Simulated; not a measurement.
Timings for AgCl4: PBE, CCSD(T) and more

AgCl4 has 5 atoms, and is taken here with a charge of −1 and with spin multiplicity 1. A run at the CCSD(T)/def2-SVPD level (142 basis functions) took 36 s, on 4 threads of an Arm Neoverse V1, building on an earlier run. Every run below took under a minute.

Neighbour distances: Ag–Cl 2.34 Å. Single points, run with an electronic-structure code. Settings: no search from other starts. Each one ran with 4 threads of an Arm Neoverse V1.

Method     Basis                       Energy (hartree)  Correlation energy (hartree)  HOMO–LUMO gap (eV)  Wall time  Notes
LDA        def2-TZVPD (224 functions)  −1981.86417       –                             0.95                1.6 s      core potential; started from an earlier run
PBE-D4     def2-TZVPD (224 functions)  −1987.31967       –                             0.99                2.9 s      core potential; started from an earlier run
r²SCAN-D4  def2-TZVPD (224 functions)  −1987.98222       –                             1.15                7.5 s      core potential; started from an earlier run
HF         STO-3G (63 functions)       −6965.15716       –                             11.21               0.45 s
B3LYP-D4   def2-TZVPD (224 functions)  −1988.15813       –                             2.42                4.9 s      core potential; started from an earlier run
LC-ωPBE    def2-TZVPD (224 functions)  −1987.52971       –                             7.22                4.1 s      core potential; started from an earlier run
PBE0-D4    def2-TZVPD (224 functions)  −1987.42205       –                             2.81                9.5 s      core potential; started from an earlier run; also forces
B2PLYP     def2-TZVPD (224 functions)  −1987.36420       –                             –                   8.5 s      20 frozen orbitals; core potential; started from an earlier run
MP2        def2-TZVPD (224 functions)  −1985.58641       −1.33462                      –                   4.9 s      20 frozen orbitals; core potential; started from an earlier run
RPA@PBE    def2-TZVPD (224 functions)  −1986.14775       −1.96626                      –                   7.5 s      20 frozen orbitals; core potential; started from an earlier run
CCSD(T)    def2-SVPD (142 functions)   −1984.70298       −1.08312                      –                   36 s       20 frozen orbitals; core potential; started from an earlier run

No ratio to PBE-D4/def2-TZVPD is drawn for the higher levels, because of different settings or a start from an earlier run.

The CCSD(T)/def2-SVPD run was launched with:
    dft run in.yaml --threads 4 --pin off --events-out ev --progress --plain --max-ram 3916MiB

Times are wall-clock times, each measured once on a host shared with other jobs, which makes it rough. The program was a development build of December 2026, and later builds may differ in speed. The results hold for the settings shown, and need not be converged.
